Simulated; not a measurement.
# Timings for C4H3F: HF and r²SCAN

C4H3F (SMILES F[C]1C2[CH+]C12) has 8 atoms, and is taken here with a charge of +1 and with spin multiplicity 2. A run at the r²SCAN-D4/def2-SVP level (85 basis functions) needed 1.2 s, on 2 threads of an Intel Xeon 6975P-C (Granite Rapids). Every run below took under ten seconds.

Neighbour distances: C–F 1.28 Å, C–C 1.42 to 1.77 Å, C–H 1.07 to 1.08 Å. Single points, computed with an electronic-structure code. Settings: unrestricted. Each run used 2 threads of an Intel Xeon 6975P-C (Granite Rapids).
- r²SCAN-D4 (def2-SVP, 85 functions; no search from other starts): 1.2 s; energy −253.29223 hartree
- HF (STO-3G, 28 functions): 0.12 s; energy −249.02536 hartree

No cost ratio is given, since the runs differ in settings. ⟨S²⟩ of the unrestricted determinant reaches 0.92, against 0.75 for a pure spin state.

The r²SCAN-D4/def2-SVP run was launched with `dft run input.yaml --threads 2 --pin off --max-ram 4350MiB --events-out events.jsonl --progress --plain --runs-dir runs`.

Times are wall-clock times, each measured once on a host shared with other jobs, which makes it rough. The times of the program are those of a development build of December 2026. Unless noted, its times include a search for a lower state from other starts. The results hold for the settings shown, and need not be converged.
